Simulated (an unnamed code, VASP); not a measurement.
# What r²SCAN cost for HgGe3S4

The system is a crystal of composition HgGe3S4. A relaxation of cell and atoms at the r²SCAN+rVV10 level (8 atoms, 6×6×6 k mesh) finished in 54 min in VASP, with 1 MPI rank on an Intel Xeon (Emerald Rapids).

Starting cell: 8 atoms, space group I-43m, edges of 5.786 Å, angles of 109.5°, 18.64 Å³ per atom. Relaxation of cell and atoms, run with VASP 6.6.1. Settings: plane waves to 550 eV with PAW (Ge_d, Hg, S); a 6×6×6 k mesh; no spin polarisation. r²SCAN+rVV10 took 54 min with 1 MPI rank on an Intel Xeon (Emerald Rapids). Result: relaxed volume 19.41 Å³/atom, gap 0.07 eV.

The time of r²SCAN+rVV10 includes a first relaxation with PBE, which took 8.0 min.

Starting cell: 8 atoms, space group I-43m, edges of 6.394 Å, angles of 109.5°, 25.16 Å³ per atom. Relaxation of cell and atoms, run with the unnamed code. Settings: plane waves to 420 eV with PAW; a 4×4×4 k mesh; no spin polarisation; PBEsol. Result: relaxed volume 18.64 Å³/atom, no gap.

Each step of the r²SCAN+rVV10 run was launched with `mpirun -np 1 vasp_std > vasp.out`.

Each time is the wall time of a single run on a host shared with other jobs, which makes it rough. Gaps are read on the k mesh, which can miss the band edges. Results belong to these settings; their convergence is not shown here.
